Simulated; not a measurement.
# What PBEsol and HSE06 cost for AlSi107C108

The system is a supercell of composition AlSi107C108 with a charge of −1 per cell. A run at the HSE06 level (216 atoms, 1×1×1 shifted k mesh) finished in 1.9 min, on one NVIDIA GB200 GPU and 8 threads of an Arm Neoverse V2. Every run below took under five minutes.

Cell: 216 atoms, edges of 13.071 Å, angles of 90°, 10.34 Å³ per atom. Single point with forces, populations and analysis of states, run with an electronic-structure code. Settings: plane waves to 420 eV with PAW; a 1×1×1 shifted k mesh; no spin polarisation; symmetry off. HSE06 took 1.9 min on one NVIDIA GB200 GPU and 8 threads of an Arm Neoverse V2. Result: gap 2.76 eV, largest force 0.035 eV/Å.

Starting cell: 216 atoms, edges of 13.071 Å, angles of 90°, 10.34 Å³ per atom. Its atoms' positions may differ from those above. Relaxation of the atoms, run with an electronic-structure code. Further output: populations. Settings: plane waves to 420 eV with PAW; a 1×1×1 shifted k mesh; no spin polarisation; symmetry off. PBEsol took 7.7 s on one NVIDIA GB200 GPU and 8 threads of an Arm Neoverse V2. Result: gap 1.75 eV.

The HSE06 run was launched with `dft run in.yaml --threads 8 --pin off --max-ram 118750MiB --runs-dir r --events-out ev --progress --plain --backend cuda --devices 0, --max-vram 170GiB`.

Each time is the wall time of a single run on a host shared with other jobs, which makes it rough. Other jobs may have used the GPU too. The times of the program are those of a development build of December 2026. Gaps lie between the cell's highest filled and lowest empty level on the k mesh. Results belong to these settings; their convergence is not shown here.
